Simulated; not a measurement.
# What r²SCAN and CCSD(T) cost for C7H9B

C7H9B (SMILES C=CB1C=CC=C1C) has 17 atoms, and is taken here as neutral and with spin multiplicity 1. A run at the CCSD(T)/def2-SVP level (157 basis functions) finished in 4.0 min, on 2 threads of an AMD EPYC (Zen 3). Every run below took under five minutes.

Neighbour distances: C–C 1.36 to 1.51 Å, B–C 1.55 to 1.60 Å, C–H 1.10 to 1.11 Å. Single points, run with an electronic-structure code. Hardware for each run: 2 threads of an AMD EPYC (Zen 3).

| Method | Basis | Energy (hartree) | Correlation energy (hartree) | Wall time | Notes |
| --- | --- | --- | --- | --- | --- |
| MP2 | def2-TZVPP (374 functions) | −296.25652 | −1.21160 | 81 s | 8 frozen orbitals |
| CCSD(T) | def2-SVP (157 functions) | −295.84494 | −1.11808 | 4.0 min | 8 frozen orbitals |

No ratio is drawn from the two times, since the runs differ in settings.

Another geometry was used too. Neighbour distances: C–C 1.33 to 1.49 Å, B–C 1.54 to 1.59 Å, C–H 1.08 to 1.09 Å. Single point, run with an electronic-structure code. Settings: def2-SVP (157 functions); no search from other starts. r²SCAN-D4 took 12 s on 2 threads of an AMD EPYC (Zen 3). Result: energy −296.53977 hartree, HOMO–LUMO gap 1.72 eV.

The CCSD(T)/def2-SVP run was launched with `dft run input.yaml --threads 2 --pin off --max-ram 5220MiB --events-out events.jsonl --progress --plain --runs-dir runs`.

Each time is the wall time of a single run on a host shared with other jobs, which makes it rough. The times of the program are those of a development build of December 2026. Unless noted, its times include a search for a lower state from other starts. Results belong to these settings; their convergence is not shown here.
